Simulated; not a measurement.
# What PBE and PBE-QIDH cost for MoSF4

MoSF4 has 6 atoms, and is taken here with a charge of +1 and with spin multiplicity 2. A run at the PBE-QIDH/def2-SVP level (105 basis functions) took 19 s, on 2 threads of an AMD EPYC 7R13 (Zen 3). Every run below took under five minutes.

Neighbour distances: Mo–S 2.09 Å, Mo–F 1.84 Å. Single points, run with an electronic-structure code. Settings: unrestricted; no search from other starts; core potential. Each run used 2 threads of an AMD EPYC 7R13 (Zen 3).

| Method | Basis | Energy (hartree) | Wall time | Notes |
| --- | --- | --- | --- | --- |
| PBE-D4 | def2-TZVP (201 functions) | −865.28622 | 11 s | started from an earlier run |
| PBE0-D4 | def2-TZVP (201 functions) | −865.20960 | 25 s |  |
| ωB97M-V | def2-TZVP (201 functions) | −865.51694 | 66 s | started from an earlier run |
| PBE-QIDH | def2-SVP (105 functions) | −864.16012 | 19 s | 9 frozen orbitals; also forces |

No ratio to PBE-D4/def2-TZVP is drawn for PBE0-D4/def2-TZVP, ωB97M-V/def2-TZVP or PBE-QIDH/def2-SVP, because of different settings or a start from an earlier run.

The PBE-QIDH/def2-SVP run was launched with `dft run in.yaml --threads 2 --pin off --events-out ev --progress --plain --max-ram 22528MiB --backend cpu`.

Times are wall-clock times, each measured once on a shared host, where other jobs can slow it. The program was a development build of December 2026, and later builds may differ in speed. Results belong to these settings; their convergence is not shown here.
